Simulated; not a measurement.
# How long does r²SCAN take for C4H7BOSi?

C4H7BOSi (SMILES OC1=CC=C([SiH3])B1) has 14 atoms, and is taken here as neutral and with spin multiplicity 1. A run at the r²SCAN-D4/def2-SVP level (137 basis functions) finished in 1.6 s, on 2 threads of an Intel Xeon 6975P-C (Granite Rapids).

Neighbour distances include: Si–C 1.87 Å, C–O 1.36 Å, C–C 1.34 to 1.47 Å, B–C 1.56 to 1.59 Å. Single points, run with an electronic-structure code. Each run used 2 threads of an Intel Xeon 6975P-C (Granite Rapids).

| Method | Basis | Energy (hartree) | HOMO–LUMO gap (eV) | Wall time | Notes |
| --- | --- | --- | --- | --- | --- |
| r²SCAN-D4 | def2-SVP (137 functions) | −545.67585 | 1.33 | 1.6 s | no search from other starts |
| HF | STO-3G (46 functions) | −537.44212 | – | 0.30 s |  |

No cost ratio is given, since the runs differ in settings.

The r²SCAN-D4/def2-SVP run was launched with `dft run input.yaml --threads 2 --pin off --max-ram 5220MiB --events-out events.jsonl --progress --plain --runs-dir runs`.

Each time is the wall time of a single run on a shared host, where other jobs can slow it. The program was a development build of December 2026, and later builds may differ in speed. Unless noted, its times include a search for a lower state from other starts. The results hold for the settings shown, and need not be converged.
